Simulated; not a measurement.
# How long does CCSD(T) take for C4H6N2SSi?

C4H6N2SSi (SMILES [SiH3]Sc1cccnn1) has 14 atoms, and is taken here as neutral and with spin multiplicity 1. A run at the CCSD(T)/def2-SVP level (150 basis functions) took 39 s, on 4 threads of an Arm Neoverse V1. Every run below took under a minute.

Neighbour distances include: Si–S 2.21 Å, C–S 1.76 Å, N–N 1.32 Å, C–N 1.34 to 1.35 Å. Single points, computed with an electronic-structure code. Each run used 4 threads of an Arm Neoverse V1.

| Method | Basis | Energy (hartree) | Correlation energy (hartree) | Wall time | Notes |
| --- | --- | --- | --- | --- | --- |
| MP2 | def2-TZVPP (354 functions) | −951.73684 | −1.32713 | 14 s | 16 frozen orbitals |
| CCSD(T) | def2-SVP (150 functions) | −951.04791 | −1.17508 | 39 s | 16 frozen orbitals |

No ratio is drawn from the two times, since the runs differ in settings.

Another geometry was used too. Neighbour distances include: Si–S 2.22 Å, C–S 1.71 Å, N–N 1.30 Å, C–N 1.31 to 1.33 Å. Single point, run with an electronic-structure code. Settings: def2-SVP (150 functions); no search from other starts. r²SCAN-D4 took 2.3 s on 4 threads of an Arm Neoverse V1. Result: energy −952.58313 hartree.

The CCSD(T)/def2-SVP run was launched with `dft run input.yaml --threads 4 --pin off --max-ram 7830MiB --events-out events.jsonl --progress --plain --runs-dir runs`.

Times are wall-clock times, each measured once on a shared host, where other jobs can slow it. The program was a development build of December 2026, and later builds may differ in speed. Unless noted, its times include a search for a lower state from other starts. Results belong to these settings; their convergence is not shown here.
